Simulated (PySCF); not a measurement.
# B2NH5F: results and run times by method

B2NH5F (SMILES BN[BH2-]F) has 9 atoms, and is taken here with a charge of −1 and with spin multiplicity 1. A run at the ωB97X-D3(BJ)/ma-def2-TZVP level (170 basis functions) finished in 3.5 s in PySCF, on 1 thread of an Arm Neoverse V2. Every run below took under ten seconds.

Neighbour distances: B–F 1.46 Å, B–N 1.38 to 1.55 Å, N–H 1.02 Å, B–H 1.22 to 1.26 Å. Single points, run with PySCF 2.14.0 (with in-house routines). Settings: ma-def2-TZVP (170 functions); density fitting. Hardware for each run: 1 thread of an Arm Neoverse V2.
- BP86-D3(BJ): 8.0 s; energy −207.53219 hartree, HOMO–LUMO gap 3.70 eV
- ωB97X-D3(BJ): 3.5 s; energy −207.60252 hartree, HOMO–LUMO gap 8.25 eV

At the same numerical settings on the same kind of machine, ωB97X-D3(BJ) took about 0.44 times as long as BP86-D3(BJ). A ratio under one can come from fewer iterations or a quieter host.

Times are wall-clock times, each measured once on a shared host, where other jobs can slow it. The results hold for the settings shown, and need not be converged.
